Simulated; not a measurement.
# AlSi2H4Cl: results and run times by method

AlSi2H4Cl has 8 atoms, and is taken here as neutral and with spin multiplicity 1. A run at the r²SCAN-D4/def2-SVP level (92 basis functions) needed 7.8 s, on 1 thread of an AMD EPYC (Zen 3). Every run below took under ten seconds.

Neighbour distances: Al–Cl 2.05 Å, Si–Si 2.24 Å, Al–Si 2.53 to 2.62 Å, Al–H 1.57 to 1.64 Å. No bond of normal length joins AlSi2H2Cl, H and H, which come within 0.81 Å. Single points, computed with an electronic-structure code. Hardware for each run: 1 thread of an AMD EPYC (Zen 3).
- r²SCAN-D4 (def2-SVP, 92 functions; no search from other starts): 7.8 s; energy −1283.38841 hartree, HOMO–LUMO gap 0.48 eV
- HF (STO-3G, 40 functions): 0.91 s; energy −1266.94970 hartree

No ratio is drawn from the two times, since the runs differ in settings.

The r²SCAN-D4/def2-SVP run was launched with `dft run input.yaml --threads 1 --pin off --max-ram 2610MiB --events-out events.jsonl --progress --plain --runs-dir runs`.

Times are wall-clock times, each measured once on a host shared with other jobs, which makes it rough. The times of the program are those of a development build of December 2026. Unless noted, its times include a search for a lower state from other starts. The results hold for the settings shown, and need not be converged.
